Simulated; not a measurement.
# How long does r²SCAN take for GaSnSiH2?

GaSnSiH2 has 5 atoms, and is taken here with a charge of −1 and with spin multiplicity 1. A run at the r²SCAN-D4/def2-SVPD level (110 basis functions) finished in 1.7 s, on 2 threads of an Intel Xeon Platinum 8488C (Sapphire Rapids).

Neighbour distances: Sn–Si 2.47 Å, Ga–Si 2.40 Å, Sn–H 1.86 Å. No bond of normal length joins GaSnSiH and H, which come within 2.08 Å. Single points, computed with an electronic-structure code. Hardware for each run: 2 threads of an Intel Xeon Platinum 8488C (Sapphire Rapids).

| Method | Basis | Energy (hartree) | HOMO–LUMO gap (eV) | Wall time | Notes |
| --- | --- | --- | --- | --- | --- |
| r²SCAN-D4 | def2-SVPD (110 functions) | −2429.54129 | 1.68 | 1.7 s | no search from other starts; core potential |
| HF | STO-3G (56 functions) | −8150.56749 | – | 5.7 s |  |

No cost ratio is given, since the runs differ in settings.

The r²SCAN-D4/def2-SVPD run was launched with `dft run input.yaml --threads 2 --pin off --max-ram 4350MiB --events-out events.jsonl --progress --plain --runs-dir runs`.

Each time is the wall time of a single run on a shared host, where other jobs can slow it. The program was a development build of December 2026, and later builds may differ in speed. Unless noted, its times include a search for a lower state from other starts. The results hold for the settings shown, and need not be converged.
